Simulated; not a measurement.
# The cost of calculations on C5H3BClN

C5H3BClN (SMILES N#CC1=CC(Cl)=CB1) has 11 atoms, and is taken here as neutral and with spin multiplicity 1. A run at the r²SCAN-D4/def2-SVP level (131 basis functions) took 1.3 s, on 2 threads of an Intel Xeon 6975P-C (Granite Rapids).

Neighbour distances include: C–Cl 1.70 Å, C–N 1.15 Å, C–C 1.35 to 1.48 Å, B–C 1.55 to 1.60 Å. Single points, computed with an electronic-structure code. Hardware for each run: 2 threads of an Intel Xeon 6975P-C (Granite Rapids).

| Method | Basis | Energy (hartree) | HOMO–LUMO gap (eV) | Wall time | Notes |
| --- | --- | --- | --- | --- | --- |
| r²SCAN-D4 | def2-SVP (131 functions) | −731.52780 | 1.77 | 1.3 s | no search from other starts |
| HF | STO-3G (47 functions) | −721.37462 | – | 0.20 s |  |

No ratio is drawn from the two times, since the runs differ in settings.

The r²SCAN-D4/def2-SVP run was launched with `dft run input.yaml --threads 2 --pin off --max-ram 5220MiB --events-out events.jsonl --progress --plain --runs-dir runs`.

Times are wall-clock times, each measured once on a host shared with other jobs, which makes it rough. The program was a development build of December 2026, and later builds may differ in speed. Unless noted, its times include a search for a lower state from other starts. The results hold for the settings shown, and need not be converged.
